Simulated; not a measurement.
# MoSe2 at 9 levels of theory: results, times and hardware

MoSe2 has 3 atoms, and is taken here as neutral and with spin multiplicity 5, which need not be its ground state. A run at the RPA@PBE/def2-TZVP level (136 basis functions) finished in 4.1 s, on 4 threads of an Arm Neoverse V1, building on an earlier run.

Neighbour distances: Mo–Se 2.32 Å. Single points, computed with an electronic-structure code. Settings: def2-TZVP (136 functions); unrestricted; no search from other starts; core potential; started from an earlier run. Each one ran with 4 threads of an Arm Neoverse V1.

| Method | Energy (hartree) | Correlation energy (hartree) | Wall time | Notes |
| --- | --- | --- | --- | --- |
| PBE-D4 | −4870.63399 | – | 2.8 s |  |
| revPBE-D4 | −4870.99188 | – | 2.7 s |  |
| B97M-V | −4870.43592 | – | 13 s |  |
| r²SCAN-D4 | −4871.33445 | – | 7.5 s |  |
| HF | −4867.27308 | – | 6.5 s |  |
| HSE06-D4 | −4870.74045 | – | 5.0 s |  |
| PBE0-D4 | −4870.73379 | – | 7.0 s |  |
| B2PLYP | −4870.44107 | – | 9.0 s | 18 frozen orbitals |
| RPA@PBE | −4868.48473 | −1.31961 | 4.1 s | 18 frozen orbitals |

No ratio to PBE-D4 is drawn for the higher levels, because of a start from an earlier run. ⟨S²⟩ of the unrestricted determinant reaches 6.87, against 6.00 for a pure spin state.

The RPA@PBE run was launched with `dft run in.yaml --threads 4 --pin off --events-out ev --progress --plain --max-ram 3916MiB`.

Each time is the wall time of a single run on a shared host, where other jobs can slow it. The program was a development build of December 2026, and later builds may differ in speed. Results belong to these settings; their convergence is not shown here.
